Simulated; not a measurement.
# Timings for Ti2H2O5: PBE, CCSD(T) and more

Ti2H2O5 has 9 atoms, and is taken here as neutral and with spin multiplicity 1. A run at the CCSD(T)/def2-SVP level (142 basis functions) took 57 s, on 4 threads of an Arm Neoverse V2, building on an earlier run. Every run below took under a minute.

Neighbour distances include: Ti–Ti 2.53 Å, Ti–O 1.71 to 2.32 Å, O–O 1.44 Å, Ti–H 1.75 Å. Single points, run with an electronic-structure code. Settings: no search from other starts; started from an earlier run. Each run used 4 threads of an Arm Neoverse V2.

| Method | Basis | Energy (hartree) | Correlation energy (hartree) | HOMO–LUMO gap (eV) | Dipole (D) | Wall time | Notes |
| --- | --- | --- | --- | --- | --- | --- | --- |
| PBE-D4 | def2-TZVP (257 functions) | −2075.84094 | – | 2.53 | 3.65 | 4.9 s | also forces |
| B97M-V | def2-TZVP (257 functions) | −2076.08112 | – | 2.91 | – | 16 s |  |
| r²SCAN-D4 | def2-TZVP (257 functions) | −2076.40592 | – | 2.88 | – | 8.5 s |  |
| PBE0-D4 | def2-TZVP (257 functions) | −2075.79962 | – | 4.90 | – | 7.0 s |  |
| r²SCANh-D4 | def2-TZVP (257 functions) | −2076.33392 | – | 3.79 | – | 11 s |  |
| CCSD(T) | def2-SVP (142 functions) | −2073.48941 | −1.67145 | – | – | 57 s | 15 frozen orbitals |

No ratio to PBE-D4/def2-TZVP is drawn for the higher levels, since the runs differ in settings.

The CCSD(T)/def2-SVP run was launched with `dft run in.yaml --threads 4 --pin off --events-out ev --progress --plain --max-ram 4787MiB`.

Each time is the wall time of a single run on a shared host, where other jobs can slow it. The times of the program are those of a development build of December 2026. Results belong to these settings; their convergence is not shown here.
